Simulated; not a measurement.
How long does r²SCAN take for LaRh2P3?

The system is a crystal of composition LaRh2P3. A relaxation of cell and atoms at the r²SCAN+rVV10 level (6 atoms, 6×6×6 k mesh) finished in 69 s, on 2 threads of an Arm Neoverse V1. Every run below took under five minutes.

Starting cell: 6 atoms, space group P6/mmm, edges of 5.479, 5.479 and 3.784 Å, angles of 90°, 90° and 120°, 16.40 Å³ per atom. Relaxation of cell and atoms, run with an electronic-structure code. Settings: plane waves to 500 eV with PAW; a 6×6×6 k mesh; no spin polarisation. r²SCAN+rVV10 took 69 s on 2 threads of an Arm Neoverse V1. Result: relaxed volume 16.75 Å³/atom, no gap.

Starting cell: 6 atoms, space group P-3m1, edges of 5.122, 5.122 and 5.532 Å, angles of 90°, 90° and 120°, 20.95 Å³ per atom. Relaxation of cell and atoms, computed with an electronic-structure code. Further output: fields on a grid. Settings: plane waves to 420 eV with PAW; a 6×6×4 k mesh; no spin polarisation. PBEsol took 81 s on 2 threads of an Arm Neoverse V1. Result: relaxed volume 16.40 Å³/atom, no gap.

The r²SCAN+rVV10 run was launched with:
    dft run input.yaml --threads 2 --pin off --max-ram 2211MiB --backend cpu --events-out ev --progress --plain --runs-dir out

Times are wall-clock times, each measured once on a host shared with other jobs, which makes it rough. The program was a development build of December 2026, and later builds may differ in speed. Results belong to these settings; their convergence is not shown here.
